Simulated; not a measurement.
Timings for SnNH4: PBE, CCSD(T) and more

SnNH4 (SMILES [NH2][SnH2+]) has 6 atoms, and is taken here with a charge of +1 and with spin multiplicity 1. A run at the CCSD(T)/def2-TZVPP level (137 basis functions) needed 16 s, on 2 threads of an Arm Neoverse V2. Every run below took under a minute.

Neighbour distances: Sn–N 1.92 Å, Sn–H 1.68 Å, N–H 1.01 Å. Single points, run with an electronic-structure code. Settings: def2-TZVPP (137 functions); core potential. Each run used 2 threads of an Arm Neoverse V2.

Method     Energy (hartree)  Correlation energy (hartree)  HOMO–LUMO gap (eV)  Wall time  Notes
PBE-D4     −271.11766        –                             –                   1.1 s
r²SCAN-D4  −271.23601        –                             –                   2.4 s
B3LYP-D4   −271.27018        –                             –                   1.5 s
PBE0-D4    −271.12935        –                             5.83                1.4 s
ωB97M-V    −271.10850        –                             –                   4.9 s
CCSD(T)    −270.43960        −0.55593                      –                   16 s       5 frozen orbitals

On like hardware and at like settings, r²SCAN-D4 took about 2.1 times as long as PBE-D4, ωB97M-V about 4.3 times and CCSD(T) about 13 times.

The CCSD(T) run was launched with:
    dft run in.yaml --threads 2 --pin off --events-out ev --progress --plain --max-ram 4352MiB

Each time is the wall time of a single run on a host shared with other jobs, which makes it rough. The times of the program are those of a development build of December 2026. Unless noted, its times include a search for a lower state from other starts. The results hold for the settings shown, and need not be converged.
